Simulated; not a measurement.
# What LDA and CCSD(T) cost for SiN2H5Br

SiN2H5Br (SMILES N[SiH](N)Br) has 9 atoms, and is taken here as neutral and with spin multiplicity 1. A run at the CCSD(T)/def2-TZVPP level (222 basis functions) took 84 s, on 4 threads of an AMD EPYC 7B13 (Zen 3).

Neighbour distances: Si–Br 2.25 Å, Si–N 1.70 Å, Si–H 1.48 Å, N–H 1.01 Å. Single points, run with an electronic-structure code. Each one ran with 4 threads of an AMD EPYC 7B13 (Zen 3).

| Method | Basis | Energy (hartree) | Correlation energy (hartree) | HOMO–LUMO gap (eV) | Dipole (D) | Wall time | Notes |
| --- | --- | --- | --- | --- | --- | --- | --- |
| LDA | def2-TZVPP (222 functions) | −2970.70547 | – | 6.38 | – | 1.1 s |  |
| revPBE-D4 | def2-TZVPP (222 functions) | −2976.04129 | – | 6.34 | – | 1.6 s |  |
| B97M-V | def2-TZVPP (222 functions) | −2975.78846 | – | 6.98 | – | 5.5 s |  |
| r²SCAN-D4 | def2-TZVPP (222 functions) | −2976.24437 | – | 7.26 | 2.38 | 3.2 s | also forces |
| HSE06-D4 | def2-TZVPP (222 functions) | −2975.79375 | – | 7.81 | – | 2.7 s |  |
| PBE0-D4 | def2-TZVPP (222 functions) | −2975.80205 | – | 8.57 | – | 2.6 s |  |
| r²SCAN0-D4 | def2-TZVPP (222 functions) | −2976.22715 | – | 9.28 | – | 3.7 s |  |
| B2PLYP | def2-TZVPP (222 functions) | −2975.75416 | – | – | – | 4.1 s | 16 frozen orbitals |
| MP2 | def2-QZVPP (423 functions) | −2974.60033 | −1.18605 | – | – | 16 s | 16 frozen orbitals |
| RPA@PBE | def2-TZVPP (222 functions) | −2974.60472 | −1.30534 | – | – | 3.4 s | 16 frozen orbitals |
| CCSD(T) | def2-TZVPP (222 functions) | −2974.23591 | −0.88620 | – | – | 84 s | 16 frozen orbitals |

On like hardware and at like settings, B2PLYP/def2-TZVPP took about 3.9 times as long as LDA/def2-TZVPP, RPA@PBE/def2-TZVPP about 3.2 times and CCSD(T)/def2-TZVPP about 80 times. No ratio to LDA/def2-TZVPP is drawn for r²SCAN-D4/def2-TZVPP or MP2/def2-QZVPP, since the runs differ in settings.

The CCSD(T)/def2-TZVPP run was launched with `dft run in.yaml --threads 4 --pin off --events-out ev --progress --plain --max-ram 10444MiB`.

Times are wall-clock times, each measured once on a shared host, where other jobs can slow it. The times of the program are those of a development build of December 2026. Unless noted, its times include a search for a lower state from other starts. The results hold for the settings shown, and need not be converged.
